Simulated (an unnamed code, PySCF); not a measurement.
# Timings for C3H6Sn: CCSD(T) and more

C3H6Sn (SMILES C#[C][SnH2][CH3]) has 10 atoms, and is taken here as neutral and with spin multiplicity 1. A run at the CCSD(T)/def2-TZVPP level (227 basis functions) needed 30 s in the unnamed code, on 4 threads of an AMD EPYC 9R45 (Zen 5).

Neighbour distances: Sn–C 2.09 to 2.13 Å, C–C 1.21 Å, Sn–H 1.71 Å, C–H 1.07 to 1.09 Å. Single points, run with the unnamed code. Settings: core potential. Hardware for each run: 4 threads of an AMD EPYC 9R45 (Zen 5).

| Method | Basis | Energy (hartree) | Correlation energy (hartree) | HOMO–LUMO gap (eV) | Dipole (D) | Wall time | Notes |
| --- | --- | --- | --- | --- | --- | --- | --- |
| LDA | def2-TZVPP (227 functions) | −330.71702 | – | 5.87 | – | 0.45 s |  |
| BLYP-D4 | def2-TZVPP (227 functions) | −332.08778 | – | 5.82 | – | 0.75 s |  |
| B97M-V | def2-TZVPP (227 functions) | −332.19408 | – | 6.30 | – | 2.1 s |  |
| r²SCAN-D4 | def2-TZVPP (227 functions) | −332.19136 | – | 6.45 | 0.99 | 1.2 s | also forces |
| HF | def2-mTZVP (111 functions) | −330.39060 | – | – | 0.87 | 0.50 s | also forces |
| HSE06-D4 | def2-TZVPP (227 functions) | −332.03520 | – | 7.14 | – | 1.0 s |  |
| PBE0-D4 | def2-TZVPP (227 functions) | −332.04479 | – | 7.90 | – | 0.85 s |  |
| r²SCANh-D4 | def2-TZVPP (227 functions) | −332.17468 | – | 7.19 | – | 1.1 s |  |
| B2PLYP | def2-TZVPP (227 functions) | −331.86947 | – | – | – | 1.6 s | 7 frozen orbitals |
| MP2 | def2-QZVPP (433 functions) | −331.47852 | −1.05741 | – | – | 5.5 s | 7 frozen orbitals |
| RPA@PBE | def2-TZVPP (227 functions) | −331.65086 | −1.28390 | – | – | 1.9 s | 7 frozen orbitals |
| CCSD(T) | def2-TZVPP (227 functions) | −331.28921 | −0.87497 | – | – | 30 s | 7 frozen orbitals |

On like hardware and at like settings, B2PLYP/def2-TZVPP took about 0.77 times as long as B97M-V/def2-TZVPP, RPA@PBE/def2-TZVPP about as long and CCSD(T)/def2-TZVPP about 14 times. A ratio under one can come from fewer iterations or a quieter host. No ratio to B97M-V/def2-TZVPP is drawn for PBE0-D4/def2-TZVPP or MP2/def2-QZVPP, because of different settings or a very short run.

Neighbour distances: Sn–C 2.09 to 2.13 Å, C–C 1.21 Å, Sn–H 1.71 Å, C–H 1.07 to 1.09 Å. Single points with forces, run with PySCF 2.14.0. Settings: def2-TZVP (179 functions); core potential. Each run used 1 thread of an Arm Neoverse V2.

| Method | Energy (hartree) | Correlation energy (hartree) | HOMO–LUMO gap (eV) | Dipole (D) | Notes |
| --- | --- | --- | --- | --- | --- |
| PBE | −332.01052 | – | 5.91 | 1.00 |  |
| ωB97X | −332.19478 | – | 12.16 | 0.93 |  |
| MP2 | −331.20943 | −0.79702 | – | – | 7 frozen orbitals |

Another geometry was used too. Neighbour distances: Sn–C 2.06 to 2.16 Å, C–C 1.24 Å, Sn–H 1.61 to 1.77 Å, C–H 0.98 to 1.13 Å. The geometry need not be a minimum. Single point, run with the unnamed code. Settings: STO-3G (48 functions). CCSDT (26 frozen orbitals) took 0.55 s on 4 threads of an AMD EPYC 9R45 (Zen 5). Result: energy −6079.22018 hartree, correlation energy −0.29190 hartree.

The CCSD(T)/def2-TZVPP run was launched with `dft run in.yaml --threads 4 --pin off --events-out ev --progress --plain --max-ram 10444MiB`.

Times are wall-clock times, each measured once on a shared host, where other jobs can slow it. The unnamed code was a development build of December 2026, and later builds may differ in speed. Unless noted, its times include a search for a lower state from other starts. Results belong to these settings; their convergence is not shown here.
